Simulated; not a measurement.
# How long does HSE06 take for MoTe2?

The system is a periodic cell of composition MoTe2. A run at the HSE06 level (72 atoms, 1×1×1 shifted k mesh) needed 99 s, on one NVIDIA H100 GPU and 4 threads of an AMD EPYC 7R13 (Zen 3).

Cell: 72 atoms, space group P6_3/mmc, edges of 12.031, 12.031 and 13.773 Å, angles of 90°, 90° and 120°, 23.98 Å³ per atom. Single points with forces, computed with an electronic-structure code. Settings: a 1×1×1 shifted k mesh; no spin polarisation. Hardware for each run: one NVIDIA H100 GPU and 4 threads of an AMD EPYC 7R13 (Zen 3).
- PBE (plane waves to 420 eV with PAW (an earlier set)): 8.7 s; gap 1.08 eV, largest force 0.449 eV/Å
- r²SCAN (plane waves to 500 eV with PAW (an earlier set); also stress): 6.6 s; gap 1.26 eV, pressure 5.4 GPa, largest force 0.179 eV/Å
- HSE06 (plane waves to 420 eV with PAW (an earlier set); also stress): 99 s; gap 1.60 eV, pressure 2.2 GPa, largest force 0.073 eV/Å

No ratio to PBE is drawn for r²SCAN or HSE06, since the runs differ in settings. The gap is 0.52 eV wider with HSE06 than with PBE.

Each time is the wall time of a single run on a host shared with other jobs, which makes it rough. Other jobs may have used the GPU too. The program was a development build of December 2026, and later builds may differ in speed. Gaps are read on the k mesh, which can miss the band edges. The results hold for the settings shown, and need not be converged.
